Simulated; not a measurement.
# Timings for In4N4: PBE, MP2 and more

In4N4 has 8 atoms, and is taken here with a charge of +1 and with spin multiplicity 2. A run at the MP2/def2-TZVP level (324 basis functions) needed 5.3 min, on 6 threads of an Intel Xeon at 2.5 GHz, building on an earlier run. Every run below took under ten minutes.

Neighbour distances: In–In 3.24 to 3.27 Å, In–N 2.20 to 2.27 Å. Single points, computed with an electronic-structure code. Settings: unrestricted; no search from other starts. Each run used 6 threads of an Intel Xeon at 2.5 GHz.

| Method | Basis | Energy (hartree) | Correlation energy (hartree) | Wall time | Notes |
| --- | --- | --- | --- | --- | --- |
| PBE-D4 | def2-TZVP (324 functions) | −979.02284 | – | 21 s | core potential; started from an earlier run; also forces |
| r²SCAN-D4 | def2-TZVP (324 functions) | −979.39978 | – | 46 s | core potential; started from an earlier run |
| HF | STO-3G (128 functions) | −22946.41436 | – | 36 s |  |
| PBE0-D4 | def2-TZVP (324 functions) | −978.95334 | – | 98 s | core potential; started from an earlier run |
| ωB97M-V | def2-TZVP (324 functions) | −978.89870 | – | 2.8 min | core potential; started from an earlier run |
| MP2 | def2-TZVP (324 functions) | −976.01976 | −1.72896 | 5.3 min | 20 frozen orbitals; core potential; started from an earlier run |

No ratio to PBE-D4/def2-TZVP is drawn for the higher levels, since the runs differ in settings. ⟨S²⟩ of the unrestricted determinant reaches 4.47, against 0.75 for a pure spin state.

The MP2/def2-TZVP run was launched with `dft run in.yaml --threads 6 --pin off --events-out ev --progress --plain --max-ram 7833MiB`.

Each time is the wall time of a single run on a host shared with other jobs, which makes it rough. The times of the program are those of a development build of December 2026. The results hold for the settings shown, and need not be converged.
